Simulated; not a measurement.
# Timings for C2OTe: HF and r²SCAN

C2OTe (SMILES [C-2]=O.[C][Te+2]) has 4 atoms, and is taken here as neutral and with spin multiplicity 1. A run at the r²SCAN-D4/def2-SVP level (68 basis functions) took 1.6 s, on 1 thread of an Arm Neoverse V1.

Neighbour distances: C–Te 1.88 Å, C–O 1.13 Å. No bond of normal length joins CO and CTe, which come within 2.84 Å. Single points, run with an electronic-structure code. Hardware for each run: 1 thread of an Arm Neoverse V1.
- r²SCAN-D4 (def2-SVP, 68 functions; no search from other starts; core potential): 1.6 s; energy −419.19218 hartree
- HF (STO-3G, 42 functions): 0.44 s; energy −6695.58677 hartree

No ratio is drawn from the two times, since the runs differ in settings.

The r²SCAN-D4/def2-SVP run was launched with `dft run input.yaml --threads 1 --pin off --max-ram 2610MiB --events-out events.jsonl --progress --plain --runs-dir runs`.

Each time is the wall time of a single run on a host shared with other jobs, which makes it rough. The times of the program are those of a development build of December 2026. Unless noted, its times include a search for a lower state from other starts. The results hold for the settings shown, and need not be converged.
